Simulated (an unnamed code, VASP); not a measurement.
# The cost of calculations on AgF

The system is a crystal of composition AgF. A run at the HSE06 level (2 atoms, 6×6×6 k mesh) took 38 min in VASP, with 1 MPI rank on an Intel Xeon Platinum 8259CL (Cascade Lake).

Cell: 2 atoms, space group F-43m, edges of 3.782 Å, angles of 60°, 19.12 Å³ per atom. Single points, run with VASP 6.6.1. Settings: a 6×6×6 k mesh; no spin polarisation.

| Method | Basis | Gap (eV) | Pressure (GPa) | Wall time | Hardware |
| --- | --- | --- | --- | --- | --- |
| PBE | PAW (Ag, F), 600 eV | 0.05 | 2.7 | 9.2 s | 1 MPI rank, Intel Xeon |
| r²SCAN | PAW (Ag, F), 520 eV | 0.34 | 0.0 | 94 s | 1 MPI rank, Intel Xeon Platinum 8259CL (Cascade Lake) |
| HSE06 | PAW (Ag, F), 520 eV | 1.85 | 2.2 | 38 min | 1 MPI rank, Intel Xeon Platinum 8259CL (Cascade Lake) |
| PBE0 | PAW (Ag, F), 520 eV | 2.60 | 2.1 | 27 min | 1 MPI rank, Intel Xeon |

No ratio to PBE is drawn for r²SCAN, HSE06 or PBE0, since the runs differ in hardware or settings. The times of r²SCAN, HSE06 and PBE0 include a first step with PBE, which took 14 s, 7.7 s and 6.9 s.

Starting cell: 2 atoms, space group F-43m, edges of 3.866 Å, angles of 60°, 20.42 Å³ per atom. Relaxations of cell and atoms, computed with the unnamed code. Settings: an 8×8×8 k mesh; no spin polarisation. Hardware for each run: 2 threads of an Arm Neoverse V2.

| Method | Basis | Relaxed volume (Å³/atom) | Gap (eV) | Notes |
| --- | --- | --- | --- | --- |
| LDA | PAW, 420 eV | 17.56 | none | also fields on a grid |
| r²SCAN | PAW, 500 eV | 19.12 | 0.41 |  |

Starting cell: 2 atoms, space group F-43m, edges of 3.782 Å, angles of 60°, 19.12 Å³ per atom. Relaxation of cell and atoms, run with the unnamed code. Further output: fields on a grid. Settings: plane waves to 420 eV with PAW; a 6×6×6 k mesh; no spin polarisation; HSE06. Result: relaxed volume 20.11 Å³/atom, gap 2.05 eV.

Each step of the HSE06 (VASP) run was launched with `mpirun -np 1 vasp_std > vasp.out`.

Each time is the wall time of a single run on a host shared with other jobs, which makes it rough. Gaps are read on the k mesh, which can miss the band edges. The results hold for the settings shown, and need not be converged.
